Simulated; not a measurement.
# C7H18AsCuN2: results and run times by method

C7H18AsCuN2 has 29 atoms, and is taken here with a charge of −1 and with spin multiplicity 2. A run at the B3LYP-D4/def2-SVP level (279 basis functions) took 29 s, on 4 threads of an Arm Neoverse V2, building on an earlier run. Every run below took under a minute.

Neighbour distances include: Cu–As 2.24 Å, C–As 1.97 Å, Cu–N 2.05 Å, Cu–C 2.45 Å. Single points, computed with an electronic-structure code. Settings: def2-SVP (279 functions); unrestricted; no search from other starts. Hardware for each run: 4 threads of an Arm Neoverse V2.

| Method | Energy (hartree) | Wall time | Notes |
| --- | --- | --- | --- |
| PBE-D4 | −4261.59375 | 20 s | started from an earlier run |
| B3LYP-D4 | −4262.79808 | 29 s | started from an earlier run |
| PBE0-D4 | −4261.70341 | 44 s |  |

No ratio to PBE-D4 is drawn for B3LYP-D4 or PBE0-D4, because of different settings or a start from an earlier run. The highest filled level lies above zero in at least one run, where the extra charge is then held only by the finite basis.

The B3LYP-D4 run was launched with `dft run in.yaml --threads 4 --pin off --events-out ev --progress --plain --max-ram 6963MiB`.

Times are wall-clock times, each measured once on a host shared with other jobs, which makes it rough. The program was a development build of December 2026, and later builds may differ in speed. The results hold for the settings shown, and need not be converged.
